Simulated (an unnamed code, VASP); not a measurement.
# How long does r²SCAN take for SF6?

The system is a crystal of composition SF6. A relaxation of cell and atoms at the r²SCAN+rVV10 level (7 atoms, 6×6×10 k mesh) finished in 2.0 min in the unnamed code, on 4 threads of an Intel Xeon at 2.5 GHz (Skylake/Cascade Lake).

Starting cell: 7 atoms, space group P6/mmm, edges of 7.183, 7.183 and 2.455 Å, angles of 90°, 90° and 120°, 15.67 Å³ per atom. Relaxation of cell and atoms, computed with the unnamed code. Settings: plane waves to 500 eV with PAW; a 6×6×10 k mesh; no spin polarisation. r²SCAN+rVV10 took 2.0 min on 4 threads of an Intel Xeon at 2.5 GHz (Skylake/Cascade Lake). Result: relaxed volume 15.15 Å³/atom, no gap.

The cell is the same as at the start above. Single point with forces and stress, computed with VASP 6.6.1. Settings: plane waves to 600 eV with PAW (F, S); a 6×6×6 k mesh; no spin polarisation; PBEsol. Result: no gap, pressure 0.4 GPa, largest force 0.395 eV/Å.

The r²SCAN+rVV10 run was launched with `dft run input.yaml --threads 4 --pin off --max-ram 4608MiB --backend cpu --events-out ev --progress --plain --runs-dir out`.

Each time is the wall time of a single run on a shared host, where other jobs can slow it. The times of the unnamed code are those of a development build of December 2026. Results belong to these settings; their convergence is not shown here.
